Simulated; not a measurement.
# CH4AlNSe at 2 levels of theory: results, times and hardware

CH4AlNSe has 8 atoms, and is taken here with a charge of +1 and with spin multiplicity 2. A run at the BHLYP/aug-cc-pVDZ level (145 basis functions) took 27 s, on 2 threads of an Arm Neoverse V2. Every run below took under a minute.

Neighbour distances include: C–Se 1.77 Å, Al–N 1.57 Å, C–N 1.62 Å, Se–H 1.51 Å. The geometry need not be a minimum. Single point, computed with an electronic-structure code. Settings: aug-cc-pVDZ (145 functions); unrestricted. BHLYP took 27 s on 2 threads of an Arm Neoverse V2. Result: energy −2738.66425 hartree.

Another geometry was used too. Neighbour distances include: C–Se 1.95 Å, Al–N 1.70 Å, C–N 1.28 Å, Se–H 1.57 Å. The geometry need not be a minimum. Single point with forces, computed with an electronic-structure code. Settings: cc-pVTZ (193 functions); unrestricted. PBE took 31 s on 2 threads of an Arm Neoverse V2. Result: energy −2738.38162 hartree.

The BHLYP/aug-cc-pVDZ run was launched with `dft run in.yaml --threads 2 --pin off --events-out ev --progress --plain --max-ram 4352MiB`.

Each time is the wall time of a single run on a shared host, where other jobs can slow it. The program was a development build of December 2026, and later builds may differ in speed. Unless noted, its times include a search for a lower state from other starts. Results belong to these settings; their convergence is not shown here.
